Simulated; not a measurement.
# Timings for C2H4BO: PBE, CCSD(T) and more

C2H4BO has 8 atoms, and is taken here with a charge of +1 and with spin multiplicity 1. A run at the CCSD(T)/def2-TZVPP level (180 basis functions) needed 42 s, on 2 threads of an Intel Xeon Platinum 8259CL (Cascade Lake). Every run below took under a minute.

Neighbour distances: C–O 1.56 Å, B–C 1.47 to 1.51 Å, O–H 0.98 Å, C–H 1.09 Å. Single points, computed with an electronic-structure code. Settings: def2-TZVPP (180 functions). Hardware for each run: 2 threads of an Intel Xeon Platinum 8259CL (Cascade Lake).

| Method | Energy (hartree) | Correlation energy (hartree) | HOMO–LUMO gap (eV) | Wall time | Notes |
| --- | --- | --- | --- | --- | --- |
| PBE-D4 | −177.96633 | – | – | 3.6 s |  |
| r²SCAN-D4 | −178.08216 | – | – | 5.0 s |  |
| B3LYP-D4 | −178.20820 | – | – | 3.3 s |  |
| PBE0-D4 | −177.97548 | – | 2.31 | 3.1 s |  |
| ωB97M-V | −178.12452 | – | – | 16 s |  |
| CCSD(T) | −177.82768 | −0.67218 | – | 42 s | 4 frozen orbitals |

On like hardware and at like settings, r²SCAN-D4 took about 1.4 times as long as PBE-D4, ωB97M-V about 4.5 times and CCSD(T) about 12 times.

The CCSD(T) run was launched with `dft run in.yaml --threads 2 --pin off --events-out ev --progress --plain --max-ram 4352MiB`.

Times are wall-clock times, each measured once on a host shared with other jobs, which makes it rough. The times of the program are those of a development build of December 2026. Unless noted, its times include a search for a lower state from other starts. Results belong to these settings; their convergence is not shown here.
